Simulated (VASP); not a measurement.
Timings for ThBr3: PBE and HSE06

The system is a crystal of composition ThBr3. A run at the HSE06 level (4 atoms, 6×6×6 k mesh) needed 3.2 h in VASP, with 1 MPI rank on an Intel Xeon.

Cell: 4 atoms, space group Fm-3m, edges of 5.243 Å, angles of 60°, 25.48 Å³ per atom. Single points, computed with VASP 6.6.1. Settings: no spin polarisation.

Method  Basis                 k mesh    Gap (eV)  Pressure (GPa)  Wall time  Hardware                      Notes
PBE     PAW (Br, Th), 500 eV  10×10×10  none      −0.1            2.1 min    1 MPI rank, AMD EPYC (Zen 5)  also fields on a grid
HSE06   PAW (Br, Th), 400 eV  6×6×6     none      −2.2            3.2 h      1 MPI rank, Intel Xeon

No ratio is drawn from the two times, since the runs differ in hardware and settings. The time of HSE06 includes a first step with PBE, which took 26 s.

Each step of the HSE06 run was launched with:
    mpirun -np 1 vasp_std > vasp.out

Times are wall-clock times, each measured once on a host shared with other jobs, which makes it rough. The results hold for the settings shown, and need not be converged.
